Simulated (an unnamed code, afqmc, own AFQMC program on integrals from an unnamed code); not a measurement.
MoHOClF3: results and run times by method

MoHOClF3 has 7 atoms, and is taken here as neutral and with spin multiplicity 2. A run at the CCSD(T)/def2-TZVPP level (236 basis functions) finished in 73 s in the unnamed code, on one NVIDIA H100 GPU and 1 thread of an AMD EPYC 7R13 (Zen 3).

Neighbour distances: Mo–Cl 2.32 Å, Mo–F 1.81 to 1.86 Å, Mo–O 1.83 Å, O–H 0.97 Å. Single points, run with the unnamed code. Settings: unrestricted; core potential. Hardware for each run: one NVIDIA H100 GPU and 1 thread of an AMD EPYC 7R13 (Zen 3).

Method   Basis                       Energy (hartree)  Correlation energy (hartree)  Wall time  Notes
PBE      def2-TZVP (207 functions)   −903.65138        –                             4.8 s
r²SCAN   def2-TZVP (207 functions)   −904.01619        –                             6.5 s
B3LYP    def2-TZVP (207 functions)   −904.18183        –                             6.0 s
PBE0     def2-TZVP (207 functions)   −903.61124        –                             8.0 s
ωB97M-V  def2-TZVP (207 functions)   −903.92695        –                             12 s
B2PLYP   def2-TZVP (207 functions)   −903.62695        –                             6.5 s      13 frozen orbitals
MP2      def2-QZVPP (409 functions)  −902.72816        −1.55992                      20 s       13 frozen orbitals
CCSD(T)  def2-TZVPP (236 functions)  −902.61859        −1.48692                      73 s       13 frozen orbitals

No ratio to PBE/def2-TZVP is drawn for the higher levels, because of different settings or searches for a lower state.

The geometry is the same as above. Single point, run with afqmc (an in-house AFQMC program). Settings: def2-SVP (110 functions); unrestricted; 41 correlated electrons; integrals made beforehand; AFQMC/CISD (phaseless, with the CISD trial state; statistical error 0.96 millihartree) on one NVIDIA H100 GPU and 2 threads of an AMD EPYC 7R13 (Zen 3). Result: energy −901.58958 hartree.

The CCSD(T)/def2-TZVPP run was launched with:
    dft run in.yaml --threads 1 --pin off --events-out ev --progress --plain --max-ram 24576MiB --backend cuda --devices 0, --max-vram 18GiB

Times are wall-clock times, each measured once on a shared host, where other jobs can slow it. Other jobs may have used the GPU too. The times of the unnamed code are those of a development build of December 2026. Unless noted, its times include a search for a lower state from other starts. The results hold for the settings shown, and need not be converged.
